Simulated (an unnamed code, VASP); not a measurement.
# What r²SCAN cost for Zn16Se3S13

The system is a periodic cell of composition Zn16Se3S13. A run at the r²SCAN level (64 atoms, 1×1×1 shifted k mesh) took 6.7 s in the unnamed code, on one NVIDIA GB300 GPU and 8 threads of an Arm Neoverse V2.

Cell: 64 atoms, space group P1, edges of 10.815 Å, angles of 90°, 19.77 Å³ per atom. Single point with forces, populations and analysis of states, run with the unnamed code. Settings: plane waves to 500 eV with PAW; a 1×1×1 shifted k mesh; no spin polarisation; symmetry off. r²SCAN took 6.7 s on one NVIDIA GB300 GPU and 8 threads of an Arm Neoverse V2. Result: gap 3.51 eV, largest force 0.019 eV/Å.

The cell is the same as above. Single point with forces and stress, computed with VASP 6.6.1. Settings: plane waves to 500 eV with PAW (S, Se, Zn); a 1×1×1 shifted k mesh; no spin polarisation; symmetry off. PBEsol result: gap 2.88 eV, pressure 0.2 GPa, largest force 0.016 eV/Å.

The r²SCAN run was launched with `dft run in.yaml --threads 8 --pin off --max-ram 118750MiB --runs-dir r --events-out ev --progress --plain --backend cuda --devices 0,`.

Each time is the wall time of a single run on a host shared with other jobs, which makes it rough. Other jobs may have used the GPU too. The times of the unnamed code are those of a development build of December 2026. Gaps are read on the k mesh, which can miss the band edges. Results belong to these settings; their convergence is not shown here.
